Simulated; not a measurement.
What ωB97X-V and B97M-V cost for C2H7NO2

C2H7NO2 has 12 atoms, and is taken here with a charge of −1 and with spin multiplicity 2. A run at the B97M-V/aug-pcseg-2 level (391 basis functions) needed 2.3 min, on 4 threads of an AMD EPYC 9R45 (Zen 5). Every run below took under five minutes.

Neighbour distances include: C–O 1.41 Å, C–N 1.43 Å, C–C 1.52 Å, O–H 0.96 Å. Single point with forces, computed with an electronic-structure code. Settings: 6-31G* (84 functions); restricted open-shell; density fitting. ωB97X-V took 3.2 s on 4 threads of an AMD EPYC 9R45 (Zen 5). Result: energy −285.35798 hartree.

Another geometry was used too. Neighbour distances include: C–O 1.47 to 1.49 Å, C–N 1.38 Å, C–C 1.48 Å, O–H 0.86 to 0.94 Å. The geometry need not be a minimum. Single point with forces, computed with an electronic-structure code. Settings: aug-pcseg-2 (391 functions); unrestricted. B97M-V took 2.3 min on 4 threads of an AMD EPYC 9R45 (Zen 5). Result: energy −285.64548 hartree.

The B97M-V/aug-pcseg-2 run was launched with:
    dft run in.yaml --threads 4 --pin off --events-out ev --progress --plain --max-ram 10444MiB

Each time is the wall time of a single run on a host shared with other jobs, which makes it rough. The program was a development build of December 2026, and later builds may differ in speed. Unless noted, its times include a search for a lower state from other starts. Results belong to these settings; their convergence is not shown here.
